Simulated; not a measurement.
# Timings for C3H5AlF2: PBE, CCSD(T) and more

C3H5AlF2 (SMILES [F][Al]([F])[CH]1CC1) has 11 atoms, and is taken here as neutral and with spin multiplicity 1. A run at the CCSD(T)/def2-TZVPP level (267 basis functions) finished in 3.5 min, on 4 threads of an Arm Neoverse V2. Every run below took under five minutes.

Neighbour distances: Al–F 1.64 to 1.65 Å, Al–C 1.91 Å, C–C 1.48 to 1.52 Å, C–H 1.08 to 1.09 Å. Single points, run with an electronic-structure code. Each one ran with 4 threads of an Arm Neoverse V2.

| Method | Basis | Energy (hartree) | Correlation energy (hartree) | HOMO–LUMO gap (eV) | Dipole (D) | Wall time | Notes |
| --- | --- | --- | --- | --- | --- | --- | --- |
| PBE-D4 | def2-TZVPP (267 functions) | −559.23844 | – | 5.86 | 2.47 | 2.4 s | also forces |
| r²SCAN-D4 | def2-TZVPP (267 functions) | −559.54353 | – | 6.55 | 2.46 | 4.6 s | also forces |
| PBE0-D4 | def2-TZVPP (267 functions) | −559.27781 | – | 8.01 | – | 2.9 s |  |
| ωB97M-V | def2-TZVPP (267 functions) | −559.60205 | – | 11.82 | 2.43 | 12 s | also forces |
| ωB97X-V | def2-TZVPP (267 functions) | −559.58113 | – | 12.31 | – | 8.0 s |  |
| B2PLYP | def2-TZVPP (267 functions) | −559.39452 | – | – | – | 5.5 s | 10 frozen orbitals |
| MP2 | def2-QZVPP (505 functions) | −558.77424 | −1.16406 | – | – | 21 s | 10 frozen orbitals |
| CCSD(T) | def2-TZVPP (267 functions) | −558.72947 | −1.14193 | – | – | 3.5 min | 10 frozen orbitals |

On like hardware and at like settings, r²SCAN-D4/def2-TZVPP took about 1.9 times as long as PBE-D4/def2-TZVPP, and ωB97M-V/def2-TZVPP about 4.8 times. No ratio to PBE-D4/def2-TZVPP is drawn for the other higher levels, since the runs differ in settings.

The CCSD(T)/def2-TZVPP run was launched with `dft run in.yaml --threads 4 --pin off --events-out ev --progress --plain --max-ram 10444MiB`.

Times are wall-clock times, each measured once on a shared host, where other jobs can slow it. The program was a development build of December 2026, and later builds may differ in speed. Unless noted, its times include a search for a lower state from other starts. The results hold for the settings shown, and need not be converged.
